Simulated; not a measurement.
# C50H42S10: results and run times by method

C50H42S10 (SMILES Cc1csc(-c2sc(-c3sc(-c4sc(-c5sc(-c6sc(-c7sc(-c8sc(-c9sc(-c%10sccc%10C)cc9C)cc8C)cc7C)cc6C)cc5C)cc4C)cc3C)cc2C)c1) has 102 atoms, and is taken here as neutral and with spin multiplicity 1. A run at the MP2/def2-SVP level (1090 basis functions) finished in 46 s, on one NVIDIA H100 GPU and 11 threads of an AMD EPYC 7R13 (Zen 3), building on an earlier run.

Neighbour distances: C–S 1.73 to 1.76 Å, C–C 1.38 to 1.50 Å, C–H 1.10 to 1.11 Å. Single points, computed with an electronic-structure code. Settings: no search from other starts. Each run used one NVIDIA H100 GPU and 11 threads of an AMD EPYC 7R13 (Zen 3).
- PBE-D4 (def2-TZVP, 2172 functions; density fitting; started from an earlier run): 15 s; energy −5909.40520 hartree, HOMO–LUMO gap 1.36 eV
- r²SCAN-D4 (def2-SVP, 1090 functions; density fitting; started from an earlier run): 8.0 s; energy −5908.64488 hartree, HOMO–LUMO gap 1.50 eV
- HF (6-31G, 664 functions; density fitting): 6.5 s; energy −5891.69413 hartree, HOMO–LUMO gap 6.69 eV
- B3LYP-D4 (6-31G, 664 functions; density fitting): 9.0 s; energy −5911.94985 hartree, HOMO–LUMO gap 2.33 eV
- PBE0-D4 (def2-TZVP, 2172 functions; density fitting; started from an earlier run): 23 s; energy −5909.84597 hartree, HOMO–LUMO gap 2.53 eV
- MP2 (def2-SVP, 1090 functions; 100 frozen orbitals; started from an earlier run): 46 s; energy −5898.39740 hartree, correlation energy −8.04748 hartree

No ratio to PBE-D4/def2-TZVP is drawn for the higher levels, because of different settings or a start from an earlier run.

The MP2/def2-SVP run was launched with `dft run in.yaml --threads 11 --pin off --events-out ev --progress --plain --max-ram 174080MiB --backend cuda --devices 0, --max-vram 75GiB`.

Times are wall-clock times, each measured once on a shared host, where other jobs can slow it. The program was a development build of December 2026, and later builds may differ in speed. Results belong to these settings; their convergence is not shown here.
